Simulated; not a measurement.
# Timings for In31HO48: PBE, HSE06 and more

The system is a supercell of composition In31HO48 with a charge of −2 per cell. A run at the HSE06 level (80 atoms, 1×1×1 k mesh) took 2.7 min, on 8 threads of an Arm Neoverse V1, building on an earlier run.

Cell: 80 atoms, edges of 10.289 Å, angles of 90°, 13.61 Å³ per atom. Single points with forces, run with an electronic-structure code. Settings: a 1×1×1 k mesh; no spin polarisation. Each run used 8 threads of an Arm Neoverse V1.
- PBE (plane waves to 420 eV with PAW (an earlier set); started from an earlier run): 4.9 s; gap 0.58 eV, largest force 0.011 eV/Å
- r²SCAN (plane waves to 500 eV with PAW (an earlier set)): 21 s; gap 1.07 eV, largest force 0.396 eV/Å
- HSE06 (plane waves to 420 eV with PAW (an earlier set); started from an earlier run; also populations and analysis of states): 2.7 min; gap 2.11 eV, largest force 0.548 eV/Å

No ratio to PBE is drawn for r²SCAN or HSE06, since the runs differ in settings. The gap is 1.53 eV wider with HSE06 than with PBE.

The HSE06 run was launched with `dft run input.yaml --threads 8 --pin off --max-ram 19783MiB --backend cpu --events-out ev --progress --plain --runs-dir out`.

Times are wall-clock times, each measured once on a host shared with other jobs, which makes it rough. The times of the program are those of a development build of December 2026. Gaps lie between the cell's highest filled and lowest empty level on the k mesh. The results hold for the settings shown, and need not be converged.
